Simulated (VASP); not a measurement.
# B3N3Cl6: results and run times by method

The system is a disordered cell of composition B3N3Cl6. A run at the r²SCAN level (12 atoms, 3×3×3 shifted k mesh) took 13 min in VASP, with 1 MPI rank on an Intel Xeon Platinum 8375C (Ice Lake).

Cell: 12 atoms, edges of 6.129, 6.252 and 7.221 Å, angles of 94.2°, 99.3° and 103.4°, 22.00 Å³ per atom. Single point with forces and stress, run with VASP 6.6.1. Settings: plane waves to 520 eV with PAW (B, Cl, N); a 3×3×2 k mesh; no spin polarisation. PBE took 2.0 min with 1 MPI rank on an Intel Xeon Platinum 8488C (Sapphire Rapids). Result: gap 0.05 eV, pressure −8.0 GPa, largest force 6.131 eV/Å.

The forces show that the atoms are well away from equilibrium.

Another structure of this composition: 12 atoms, edges of 6.877, 6.679 and 5.755 Å, angles of 91.7°, 94.4° and 72.9°, 20.99 Å³ per atom. Single point with forces, stress and fields on a grid, run with VASP 6.6.1. Settings: plane waves to 580 eV with PAW (B, Cl, N); a 3×3×3 shifted k mesh; no spin polarisation. r²SCAN took 13 min with 1 MPI rank on an Intel Xeon Platinum 8375C (Ice Lake). Result: gap 0.03 eV, pressure −9.8 GPa, largest force 1.877 eV/Å.

The forces show that the atoms are well away from equilibrium. The time of r²SCAN includes a first step with PBE, which took 3.4 min.

Each step of the r²SCAN run was launched with `mpirun -np 1 vasp_std > vasp.out`.

Each time is the wall time of a single run on a host shared with other jobs, which makes it rough. Gaps lie between the cell's highest filled and lowest empty level on the k mesh. The results hold for the settings shown, and need not be converged.
